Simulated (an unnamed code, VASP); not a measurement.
# The cost of calculations on Al2Te3

The system is a crystal of composition Al2Te3. A relaxation of cell and atoms at the r²SCAN+rVV10 level (10 atoms, 4×4×4 k mesh) took 2.2 h in VASP, with 1 MPI rank on an Intel Xeon.

Starting cell: 10 atoms, space group R-3, edges of 7.601 Å, angles of 53.9°, 26.64 Å³ per atom. Relaxation of cell and atoms, computed with VASP 6.6.1. Settings: plane waves to 550 eV with PAW (Al, Te); a 4×4×4 k mesh; no spin polarisation. r²SCAN+rVV10 took 2.2 h with 1 MPI rank on an Intel Xeon. Result: relaxed volume 27.11 Å³/atom, gap 0.30 eV.

The time of r²SCAN+rVV10 includes a first relaxation with PBE, which took 15 min.

Starting cell: 10 atoms, space group R-3, edges of 8.110 Å, angles of 54.3°, 32.75 Å³ per atom. Relaxation of cell and atoms, computed with the unnamed code. Further output: fields on a grid. Settings: plane waves to 420 eV with PAW; a 4×4×4 k mesh; no spin polarisation; PBEsol. Result: relaxed volume 26.64 Å³/atom, no gap.

Each step of the r²SCAN+rVV10 run was launched with `mpirun -np 1 vasp_std > vasp.out`.

Each time is the wall time of a single run on a shared host, where other jobs can slow it. The unnamed code was a development build of December 2026. Gaps are read on the k mesh, which can miss the band edges. The results hold for the settings shown, and need not be converged.
